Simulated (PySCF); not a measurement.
Timings for C4H7BF: ωB97X and PBE0

C4H7BF (SMILES C=CC=C[BH2-]F) has 13 atoms, and is taken here with a charge of −1 and with spin multiplicity 1. An NMR calculation at the PBE0/pcSseg-1 level (137 basis functions) needed 9.1 s in PySCF, on 1 thread of an Arm Neoverse V1. Every run below took under ten seconds.

Neighbour distances include: B–F 1.46 Å, C–C 1.35 to 1.45 Å, B–C 1.61 Å, C–H 1.09 to 1.11 Å. NMR calculation, computed with PySCF 2.14.0 (with in-house routines). Settings: pcSseg-1 (137 functions); density fitting. PBE0 took 9.1 s on 1 thread of an Arm Neoverse V1. Result: mean C shielding 39.0 ppm, mean H shielding 26.24 ppm, HOMO–LUMO gap 4.97 eV.

The geometry is the same as above. Single point, computed with PySCF 2.14.0 (with in-house routines). Settings: ma-def2-SVP (143 functions); density fitting. ωB97X-D3(BJ) took 5.0 s on 1 thread of an Arm Neoverse V1. Result: energy −281.29039 hartree, HOMO–LUMO gap 8.34 eV.

Each time is the wall time of a single run on a shared host, where other jobs can slow it. Results belong to these settings; their convergence is not shown here.
